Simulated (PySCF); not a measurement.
C3H5F2O2 at 2 levels of theory: results, times and hardware

C3H5F2O2 (SMILES CC([O-])(F)OCF) has 12 atoms, and is taken here with a charge of −1 and with spin multiplicity 1. A run at the PBE0-D3(BJ)/pcseg-1 level (123 basis functions) finished in 12 s in PySCF, on 1 thread of an Intel Xeon at 2.5 GHz.

Neighbour distances: C–F 1.42 to 1.48 Å, C–O 1.24 to 1.53 Å, C–C 1.53 Å, C–H 1.10 to 1.11 Å. Single points, computed with PySCF 2.14.0 (with in-house routines). Settings: density fitting. Each run used 1 thread of an Intel Xeon at 2.5 GHz.

Method       Basis                        Energy (hartree)  HOMO–LUMO gap (eV)  Wall time  Notes
M06-2X       ma-def2-SVP (151 functions)  −467.09167        9.04                34 s       continuum solvent, dichloromethane
PBE0-D3(BJ)  pcseg-1 (123 functions)      −466.99386        8.41                12 s       continuum solvent, toluene

No cost ratio is given, since the runs differ in settings.

Times are wall-clock times, each measured once on a shared host, where other jobs can slow it. Results belong to these settings; their convergence is not shown here.
